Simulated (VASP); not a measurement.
# The cost of calculations on Al6N

The system is a crystal of composition Al6N. A run at the r²SCAN level (7 atoms, 8×8×8 k mesh) needed 21 min in VASP, with 1 MPI rank on an Intel Xeon (Emerald Rapids).

Cell: 7 atoms, space group Cm, edges of 5.099, 5.099 and 5.104 Å, angles of 99.1°, 99.1° and 120.3°, 15.51 Å³ per atom. Single points with forces and stress, computed with VASP 6.6.1. Settings: an 8×8×8 k mesh; no spin polarisation.

| Method | Basis | Gap (eV) | Pressure (GPa) | Largest force (eV/Å) | Wall time | Hardware | Notes |
| --- | --- | --- | --- | --- | --- | --- | --- |
| PBE | PAW (Al, N), 520 eV | none | −0.1 | 0.002 | 3.4 min | 1 MPI rank, Intel Xeon Platinum 8559C (Emerald Rapids) | also fields on a grid |
| r²SCAN | PAW (Al, N), 660 eV | none | −2.9 | 0.255 | 21 min | 1 MPI rank, Intel Xeon (Emerald Rapids) |  |

No ratio is drawn from the two times, since the runs differ in hardware and settings. The time of r²SCAN includes a first step with PBE, which took 4.7 min.

Each step of the r²SCAN run was launched with `mpirun -np 1 vasp_std > vasp.out`.

Each time is the wall time of a single run on a host shared with other jobs, which makes it rough. The results hold for the settings shown, and need not be converged.
